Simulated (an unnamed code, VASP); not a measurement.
# Cd12Se6S6: results and run times by method

The system is an interface cell of composition Cd12Se6S6. A run at the HSE06 level (24 atoms, 4×4×1 k mesh) took 7.6 min in the unnamed code, on 8 threads of an Intel Xeon Platinum 8259CL (Cascade Lake).

Cell: 24 atoms, edges of 4.386, 7.148 and 21.829 Å, angles of 90°. Single points with fields on a grid, computed with the unnamed code. Settings: no spin polarisation. Hardware for each run: 8 threads of an Intel Xeon Platinum 8259CL (Cascade Lake).
- r²SCAN (plane waves to 500 eV with PAW (an earlier set); 6×4×2 mesh; also forces): 2.2 min; gap 1.07 eV, largest force 0.013 eV/Å
- HSE06 (plane waves to 420 eV with PAW (an earlier set); 4×4×1 mesh): 7.6 min; gap 1.53 eV

No cost ratio is given, since the runs differ in settings.

Another structure of this composition: 24 atoms, edges of 6.711, 4.124 and 22.437 Å, angles of 90°. Single point with forces and stress, run with VASP 6.6.1. Settings: plane waves to 400 eV with PAW (Cd, S, Se); a 4×6×1 k mesh; no spin polarisation. PBEsol result: gap 0.57 eV, largest force 0.013 eV/Å.

The HSE06 run was launched with `dft run input.yaml --threads 8 --pin off --max-ram 22528MiB --backend cpu --events-out ev --progress --plain --runs-dir out`.

Each time is the wall time of a single run on a shared host, where other jobs can slow it. The times of the unnamed code are those of a development build of December 2026. Gaps lie between the cell's highest filled and lowest empty level on the k mesh. The results hold for the settings shown, and need not be converged.
